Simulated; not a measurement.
# The cost of calculations on CH5AlBFO

CH5AlBFO (SMILES CB[O][AlH][F]) has 10 atoms, and is taken here as neutral and with spin multiplicity 1. A run at the CCSD(T)/def2-SVP level (99 basis functions) took 6.6 s, on 2 threads of an Arm Neoverse V1.

Neighbour distances include: Al–F 1.67 Å, Al–O 1.70 Å, B–O 1.36 Å, B–C 1.57 Å. Single points, computed with an electronic-structure code. Hardware for each run: 2 threads of an Arm Neoverse V1.
- PBE0 (def2-TZVPD, 242 functions; also forces): 8.4 s; energy −483.36698 hartree, HOMO–LUMO gap 7.20 eV, dipole 1.36 D
- MP2 (def2-TZVPP, 236 functions; 9 frozen orbitals): 4.5 s; energy −482.82145 hartree, correlation energy −0.83706 hartree
- CCSD(T) (def2-SVP, 99 functions; 9 frozen orbitals): 6.6 s; energy −482.31704 hartree, correlation energy −0.71058 hartree

No ratio to PBE0/def2-TZVPD is drawn for MP2/def2-TZVPP or CCSD(T)/def2-SVP, since the runs differ in settings.

Another geometry was used too. Neighbour distances include: Al–F 1.65 Å, Al–O 1.66 Å, B–O 1.34 Å, B–C 1.58 Å. Single point, computed with an electronic-structure code. Settings: def2-SVP (99 functions); no search from other starts. r²SCAN-D4 took 1.6 s on 2 threads of an Arm Neoverse V1. Result: energy −483.21578 hartree.

The CCSD(T)/def2-SVP run was launched with `dft run input.yaml --threads 2 --pin off --max-ram 4350MiB --events-out events.jsonl --progress --plain --runs-dir runs`.

Times are wall-clock times, each measured once on a shared host, where other jobs can slow it. The program was a development build of December 2026, and later builds may differ in speed. Unless noted, its times include a search for a lower state from other starts. The results hold for the settings shown, and need not be converged.
